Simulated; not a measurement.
The cost of calculations on C9H10O3SiW

C9H10O3SiW (SMILES [CH3][W-3]1234([C]#[O+])([C]#[O+])([C]#[O+])[CH]5[CH]1[CH]2[C]3([SiH3])[CH]54) has 24 atoms, and is taken here as neutral and with spin multiplicity 1. A run at the CCSD(T)/def2-TZVPP level (610 basis functions) finished in 2.4 min, on one NVIDIA H100 GPU and 11 threads of an AMD EPYC 7R13 (Zen 3). Every run below took under five minutes.

Neighbour distances include: W–C 1.99 to 2.38 Å, Si–C 1.86 Å, C–O 1.15 Å, C–C 1.41 to 1.43 Å. Single points, computed with an electronic-structure code. Settings: core potential. Each run used one NVIDIA H100 GPU and 11 threads of an AMD EPYC 7R13 (Zen 3).

Method     Basis                        Energy (hartree)  Correlation energy (hartree)  HOMO–LUMO gap (eV)  Dipole (D)  Wall time  Notes
LDA        def2-TZVPP (610 functions)   −925.52272        –                             3.13                –           14 s
BLYP-D4    def2-TZVPP (610 functions)   −931.43786        –                             3.10                –           12 s
B97M-V     def2-TZVPP (610 functions)   −931.44578        –                             3.39                –           16 s
r²SCAN-D4  def2-TZVPP (610 functions)   −931.28813        –                             3.43                4.12        17 s       also forces
HSE06-D4   def2-TZVPP (610 functions)   −930.76580        –                             4.18                –           17 s
PBE0-D4    def2-TZVPP (610 functions)   −930.80322        –                             4.93                –           10 s
ωB97X-V    def2-TZVPP (610 functions)   −931.30407        –                             9.01                –           21 s
B2PLYP     def2-TZVPP (610 functions)   −930.89505        –                             –                   –           15 s       17 frozen orbitals
MP2        def2-QZVPP (1135 functions)  −929.87935        −3.02773                      –                   –           22 s       17 frozen orbitals
RPA@PBE    def2-TZVPP (610 functions)   −930.87305        −4.22810                      –                   –           19 s       17 frozen orbitals
CCSD(T)    def2-TZVPP (610 functions)   −929.74265        −2.92491                      –                   –           2.4 min    17 frozen orbitals

No ratio to LDA/def2-TZVPP is drawn for the higher levels, because of different settings or a GPU on a shared host. A busy host probably lengthened several of these runs.

The CCSD(T)/def2-TZVPP run was launched with:
    dft run in.yaml --threads 11 --pin off --events-out ev --progress --plain --max-ram 174080MiB --backend cuda --devices 0, --max-vram 75GiB

Each time is the wall time of a single run on a shared host, where other jobs can slow it. The program was a development build of December 2026, and later builds may differ in speed. Unless noted, its times include a search for a lower state from other starts. The results hold for the settings shown, and need not be converged.
